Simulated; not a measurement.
LiSi: results and run times by method

LiSi has 2 atoms, and is taken here with a charge of −1 and with spin multiplicity 1. A run at the CCSDT(Q)/aug-cc-pVDZ level (50 basis functions) finished in 14 s, on 1 thread of an AMD EPYC 7B13 (Zen 3). Every run below took under a minute.

Neighbour distances: Li–Si 2.44 Å. Single points, run with an electronic-structure code. Each run used 1 thread of an AMD EPYC 7B13 (Zen 3).

Method     Basis                       Energy (hartree)  Correlation energy (hartree)  Wall time  Notes
PBE        aug-cc-pVDZ (50 functions)  −296.77166        –                             17 s       unrestricted
r²SCAN     aug-cc-pVDZ (50 functions)  −296.91047        –                             25 s       unrestricted; also forces
HF         aug-cc-pVDZ (50 functions)  −296.33129        –                             3.0 s      unrestricted
B3LYP      aug-cc-pVDZ (50 functions)  −296.96657        –                             23 s       unrestricted
CAM-B3LYP  aug-cc-pVDZ (50 functions)  −296.92481        –                             22 s       unrestricted
ωB97X-V    aug-cc-pVDZ (50 functions)  −296.87064        –                             41 s       unrestricted
B2PLYP     aug-cc-pVDZ (50 functions)  −296.79225        –                             28 s       6 frozen orbitals; unrestricted
MP2        def2-mTZVP (30 functions)   −296.37238        −0.12645                      0.51 s     no frozen orbitals; also forces
RPA@PBE    aug-cc-pVDZ (50 functions)  −296.48931        −0.18910                      17 s       6 frozen orbitals; unrestricted
BCCD(T)    aug-cc-pVDZ (50 functions)  −296.40527        −0.13955                      5.5 s      6 frozen orbitals
CCSDT(Q)   aug-cc-pVDZ (50 functions)  −296.41241        −0.14669                      14 s       6 frozen orbitals

At the same numerical settings on the same kind of machine, CCSDT(Q)/aug-cc-pVDZ took about 2.5 times as long as BCCD(T)/aug-cc-pVDZ. The highest filled level lies above zero in at least one run, where the extra charge is then held only by the finite basis. ⟨S²⟩ of the unrestricted determinant reaches 1.97, against 0.00 for a pure spin state. The T1 diagnostic reaches 0.071, so coupled cluster is less dependable here than usual.

The CCSDT(Q)/aug-cc-pVDZ run was launched with:
    dft run in.yaml --threads 1 --pin off --events-out ev --progress --plain --max-ram 2393MiB

Each time is the wall time of a single run on a host shared with other jobs, which makes it rough. The times of the program are those of a development build of December 2026. Unless noted, its times include a search for a lower state from other starts. Results belong to these settings; their convergence is not shown here.
